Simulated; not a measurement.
# The cost of calculations on C2H2N2Si

C2H2N2Si has 7 atoms, and is taken here with a charge of −1 and with spin multiplicity 2. A run at the PBE0-D4/def2-TZVPD level (209 basis functions) took 11 s, on 4 threads of an Arm Neoverse V1, building on an earlier run. Every run below took under a minute.

Neighbour distances: Si–C 1.85 Å, C–N 1.16 Å, Si–H 1.48 Å. Single points, run with an electronic-structure code. Settings: def2-TZVPD (209 functions); unrestricted; no search from other starts; started from an earlier run. Each run used 4 threads of an Arm Neoverse V1.

| Method | Energy (hartree) | Wall time |
| --- | --- | --- |
| PBE-D4 | −476.10081 | 8.0 s |
| r²SCAN-D4 | −476.33373 | 18 s |
| PBE0-D4 | −476.11795 | 11 s |

No ratio to PBE-D4 is drawn for r²SCAN-D4 or PBE0-D4, because of a start from an earlier run. The highest filled level lies above zero in at least one run, where the extra charge is then held only by the finite basis.

The PBE0-D4 run was launched with `dft run in.yaml --threads 4 --pin off --events-out ev --progress --plain --max-ram 3916MiB`.

Times are wall-clock times, each measured once on a shared host, where other jobs can slow it. The program was a development build of December 2026, and later builds may differ in speed. Results belong to these settings; their convergence is not shown here.
